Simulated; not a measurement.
# What PBE and r²SCAN cost for Ti2PbC

The system is a crystal of composition Ti2PbC. A relaxation of cell and atoms at the r²SCAN level (8 atoms, 15×15×4 k mesh) took 4.2 min, on 1 thread of an Arm Neoverse V2. Every run below took under five minutes.

Starting cell: 8 atoms, space group P6_3/mmc, edges of 3.219, 3.219 and 13.869 Å, angles of 90°, 90° and 120°, 15.56 Å³ per atom. Relaxations of cell and atoms, computed with an electronic-structure code. Settings: a 15×15×4 k mesh; no spin polarisation. Each one ran with 1 thread of an Arm Neoverse V2.

| Method | Basis | Relaxed volume (Å³/atom) | Gap (eV) | Wall time |
| --- | --- | --- | --- | --- |
| PBE | PAW, 420 eV | 15.80 | none | 2.8 min |
| r²SCAN | PAW, 500 eV | 15.57 | none | 4.2 min |

No cost ratio is given, since the runs differ in settings.

The r²SCAN run was launched with `dft run input.yaml --threads 1 --pin off --max-ram 2560MiB --backend cpu --events-out ev --progress --plain --runs-dir out`.

Times are wall-clock times, each measured once on a shared host, where other jobs can slow it. The times of the program are those of a development build of December 2026. The results hold for the settings shown, and need not be converged.
